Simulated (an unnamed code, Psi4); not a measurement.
# How long does MP3 take for PH3O?

PH3O (SMILES O=[PH3]) has 5 atoms, and is taken here as neutral and with spin multiplicity 3, which need not be its ground state. A run at the MP3/def2-TZVPP level (115 basis functions) took 35 s in Psi4, on 1 thread of an Intel Xeon 6975P-C (Granite Rapids).

Neighbour distances: P–O 1.45 Å, P–H 1.39 Å. Single points, run with the unnamed code. Settings: STO-3G (17 functions); unrestricted. Each run used 1 thread of an Arm Neoverse V1.

| Method | Energy (hartree) | Correlation energy (hartree) | Notes |
| --- | --- | --- | --- |
| BLYP | −412.95227 | – |  |
| PBE | −412.76087 | – |  |
| r²SCAN | −412.97018 | – |  |
| HF | −412.05560 | – |  |
| B3LYP | −413.01276 | – |  |
| HSE06 | −412.80402 | – |  |
| PBE0 | −412.81380 | – |  |
| B2PLYP | −412.73931 | – | 6 frozen orbitals |
| MP2 | −412.10616 | −0.05057 | 6 frozen orbitals |
| RPA@PBE | −412.21671 | −0.20752 | 6 frozen orbitals |
| CCSD(T) | −412.13765 | −0.08205 | 6 frozen orbitals |
| full CI | −412.13967 | – | 6 frozen orbitals |

No ratio to PBE is drawn for the higher levels, because of different settings or searches for a lower state. MP2 gives 62 % of the correlation energy of CCSD(T). The T1 diagnostic reaches 0.082, so coupled cluster is less dependable here than usual.

The geometry is the same as above. Single points, computed with Psi4 1.11. Settings: def2-TZVPP (115 functions); unrestricted. Each one ran with 1 thread of an Intel Xeon 6975P-C (Granite Rapids).

| Method | Energy (hartree) | Correlation energy (hartree) | Dipole (D) | Wall time | Notes |
| --- | --- | --- | --- | --- | --- |
| HF | −417.18272 | – | 0.75 | 9.0 s | also forces |
| DSD-PBEP86 | −417.77684 | – | – | 25 s | 6 frozen orbitals; density fitting for correlation |
| MP2 | −417.54230 | −0.35958 | – | 9.9 s | 6 frozen orbitals |
| MP3 | −417.57105 | −0.38833 | – | 35 s | 6 frozen orbitals |

No ratio to HF is drawn for DSD-PBEP86, MP2 or MP3, since the runs differ in settings.

The MP3/def2-TZVPP run was launched with `psi4 input.in input.out -n 1`.

Times are wall-clock times, each measured once on a shared host, where other jobs can slow it. The results hold for the settings shown, and need not be converged.
